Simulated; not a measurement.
# W18HS36: results and run times by method

The system is a supercell of composition W18HS36. A run at the HSE06 level (55 atoms, 1×1×1 shifted k mesh) needed 85 s, on one NVIDIA H100 GPU and 2 threads of an AMD EPYC 7R13 (Zen 3), building on an earlier run.

Cell: 55 atoms, edges of 9.381, 9.381 and 12.165 Å, angles of 90°, 90° and 120°, 16.86 Å³ per atom. Single points with forces, run with an electronic-structure code. Settings: a 1×1×1 shifted k mesh; spin-polarised; total moment held. Each one ran with one NVIDIA H100 GPU and 2 threads of an AMD EPYC 7R13 (Zen 3).
- PBE (plane waves to 550 eV with PAW (an earlier set)): 3.9 s; gap 0.26 eV, largest force 0.012 eV/Å, net moment 1.00 μB
- r²SCAN (plane waves to 500 eV with PAW (an earlier set)): 9.4 s; gap 0.48 eV, largest force 0.368 eV/Å, net moment 1.00 μB
- HSE06 (plane waves to 420 eV with PAW (an earlier set); started from an earlier run; also populations, field gradients and analysis of states): 85 s; largest force 0.567 eV/Å

No ratio to PBE is drawn for r²SCAN or HSE06, since the runs differ in settings. At one k point in this cell, the results of HSE06 may be off.

Each time is the wall time of a single run on a shared host, where other jobs can slow it. Other jobs may have used the GPU too. The program was a development build of December 2026, and later builds may differ in speed. With spin, its times can include a search for a lower state. Gaps lie between the cell's highest filled and lowest empty level on the k mesh. The 1×1×1 mesh is coarse, and a denser one would cost more. The results hold for the settings shown, and need not be converged.
